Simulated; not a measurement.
# How long does r²SCAN take for Ga4AlSb3N8?

The system is a crystal of composition Ga4AlSb3N8. A relaxation of cell and atoms at the r²SCAN level (16 atoms, 6×6×6 k mesh) took 14 min, on 2 threads of a virtual AMD Turin (Zen 5).

Starting cell: 16 atoms, space group P3m1, edges of 6.722, 6.425 and 6.425 Å, angles of 120°, 90° and 90°, 15.02 Å³ per atom. Relaxation of cell and atoms, run with an electronic-structure code. Settings: plane waves to 500 eV with PAW; a 6×6×6 k mesh; no spin polarisation. r²SCAN took 14 min on 2 threads of a virtual AMD Turin (Zen 5). Result: relaxed volume 17.06 Å³/atom, gap 1.07 eV.

Starting cell: 16 atoms, space group P3m1, edges of 6.371, 6.373 and 6.373 Å, angles of 120°, 90° and 90°, 14.00 Å³ per atom. Relaxation of cell and atoms, run with an electronic-structure code. Settings: plane waves to 420 eV with PAW; a 6×6×6 k mesh; no spin polarisation. LDA took 12 min on 2 threads of an Arm Neoverse V1. Result: relaxed volume 13.15 Å³/atom, no gap.

The r²SCAN run was launched with `dft run input.yaml --threads 2 --pin off --max-ram 5120MiB --backend cpu --events-out ev --progress --plain --runs-dir out`.

Each time is the wall time of a single run on a host shared with other jobs, which makes it rough. The times of the program are those of a development build of December 2026. Gaps are read on the k mesh, which can miss the band edges. The results hold for the settings shown, and need not be converged.
